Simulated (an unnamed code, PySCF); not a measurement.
C3H7Ga at 3 levels of theory: results, times and hardware

C3H7Ga (SMILES C=C[CH2][GaH2]) has 11 atoms, and is taken here as neutral and with spin multiplicity 1.

Neighbour distances: Ga–C 2.06 Å, C–C 1.33 to 1.49 Å, Ga–H 1.58 to 1.60 Å, C–H 1.08 to 1.10 Å. Single points, computed with the unnamed code. Hardware for each run: 2 threads of an Intel Xeon 6975P-C (Granite Rapids).

Method     Basis                     Energy (hartree)  HOMO–LUMO gap (eV)  Wall time  Notes
r²SCAN-D4  def2-SVP (109 functions)  −2042.91149       3.58                1.1 s      no search from other starts
HF         STO-3G (40 functions)     −2017.08044       –                   0.44 s

No cost ratio is given, since the runs differ in settings.

Neighbour distances: Ga–C 2.06 Å, C–C 1.33 to 1.49 Å, Ga–H 1.58 to 1.60 Å, C–H 1.08 to 1.10 Å. TDDFT calculation with polarisability and fields on a grid, run with PySCF 2.14.0 (with in-house routines). Settings: def2-SVPD (154 functions); density fitting; PBE0 (6 singlets and 2 triplets). Result: lowest singlet excitation 3.83 eV, HOMO–LUMO gap 5.06 eV.

The r²SCAN-D4/def2-SVP run was launched with:
    dft run input.yaml --threads 2 --pin off --max-ram 5220MiB --events-out events.jsonl --progress --plain --runs-dir runs

Times are wall-clock times, each measured once on a shared host, where other jobs can slow it. The times of the unnamed code are those of a development build of December 2026. Unless noted, its times include a search for a lower state from other starts. Results belong to these settings; their convergence is not shown here.
